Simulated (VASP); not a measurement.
# What PBEsol and r²SCAN cost for Mo3Al12S6

The system is an interface cell of composition Mo3Al12S6. A run at the r²SCAN level (21 atoms, 9×9×1 k mesh) finished in 1.9 h in VASP, with 1 MPI rank on an Intel Xeon.

Cell: 21 atoms, edges of 5.413, 5.413 and 24.620 Å, angles of 90°, 90° and 120°. Single point with forces and stress, computed with VASP 6.6.1. Settings: plane waves to 400 eV with PAW (Al, Mo_sv, S); a 9×9×1 k mesh; no spin polarisation. PBEsol-D4 took 17 min with 1 MPI rank on an Intel Xeon (Emerald Rapids). Result: no gap, largest force 0.024 eV/Å.

Another structure of this composition: 21 atoms, edges of 5.514, 5.514 and 24.628 Å, angles of 90°, 90° and 120°. Single point with forces and stress, computed with VASP 6.6.1. Settings: plane waves to 440 eV with PAW (Al, Mo_sv, S); a 9×9×1 k mesh; no spin polarisation. r²SCAN took 1.9 h with 1 MPI rank on an Intel Xeon. Result: no gap, largest force 0.040 eV/Å.

The time of r²SCAN includes a first step with PBE, which took 32 min.

Each step of the r²SCAN run was launched with `mpirun -np 1 vasp_std > vasp.out`.

Times are wall-clock times, each measured once on a shared host, where other jobs can slow it. The results hold for the settings shown, and need not be converged.
